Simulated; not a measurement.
# The cost of calculations on AlSiH5OCl2

AlSiH5OCl2 has 10 atoms, and is taken here as neutral and with spin multiplicity 1. A geometry optimisation at the PBE0-D4/def2-SVP level (111 basis functions) took 36 s, on 2 threads of an Arm Neoverse V1. Every run below took under a minute.

Neighbour distances at the start: Al–Cl 2.08 to 2.09 Å, Al–O 1.74 Å, Si–H 1.48 to 1.49 Å, O–H 0.96 Å. No bond of normal length joins AlHOCl2 and SiH4, which come within 2.23 Å. Geometry optimisation, run with an electronic-structure code. Settings: def2-SVP (111 functions). PBE0-D4 took 36 s on 2 threads of an Arm Neoverse V1. Result: energy −1529.60325 hartree, dipole 2.95 D.

Neighbour distances at the start: Al–Cl 2.08 Å, Al–O 1.74 Å, Si–H 1.48 to 1.49 Å, O–H 0.96 Å. No bond of normal length joins AlHOCl2 and SiH4, which come within 2.23 Å. Geometry optimisation, computed with an electronic-structure code. Settings: def2-SVP (111 functions). CAM-B3LYP took 25 s on 4 threads of an Arm Neoverse V2. Result: energy −1530.22471 hartree, dipole 2.87 D.

The PBE0-D4 run was launched with `dft run input.yaml --threads 2 --pin off --max-ram 3072MiB --backend cpu --events-out ev --progress --plain --runs-dir out`.

Times are wall-clock times, each measured once on a shared host, where other jobs can slow it. The program was a development build of December 2026, and later builds may differ in speed. Unless noted, its times include a search for a lower state from other starts. Results belong to these settings; their convergence is not shown here.
